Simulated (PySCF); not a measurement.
# Timings for C2H8BPS: PBE, B3LYP and more

C2H8BPS (SMILES CSB(C)P) has 13 atoms, and is taken here as neutral and with spin multiplicity 1. An NMR calculation at the B3LYP/pcSseg-1 level (139 basis functions) took 12 s in PySCF, on 1 thread of an Arm Neoverse V1. Every run below took under a minute.

Neighbour distances include: C–S 1.81 Å, B–S 1.78 Å, B–P 1.92 Å, B–C 1.57 Å. NMR calculations, run with PySCF 2.14.0 (with in-house routines). Settings: pcSseg-1 (139 functions); density fitting.
- BLYP: 16 s on 1 thread of an Arm Neoverse V1; mean C shielding 158.7 ppm, mean H shielding 29.53 ppm, HOMO–LUMO gap 4.35 eV
- PBE: 17 s on 1 thread of an Arm Neoverse V1; mean C shielding 163.3 ppm, mean H shielding 29.31 ppm, HOMO–LUMO gap 4.33 eV
- B3LYP: 12 s on 1 thread of an Arm Neoverse V1; mean C shielding 163.4 ppm, mean H shielding 29.58 ppm, HOMO–LUMO gap 5.93 eV
- PBE0: 17 s on 1 thread of an Arm Neoverse N1; mean C shielding 168.5 ppm, mean H shielding 29.41 ppm, HOMO–LUMO gap 6.30 eV

At the same numerical settings on the same kind of machine, B3LYP took about 0.68 times as long as PBE. A ratio under one can come from fewer iterations or a quieter host. No ratio to PBE is drawn for PBE0, since the runs differ in hardware.

Each time is the wall time of a single run on a shared host, where other jobs can slow it. The results hold for the settings shown, and need not be converged.
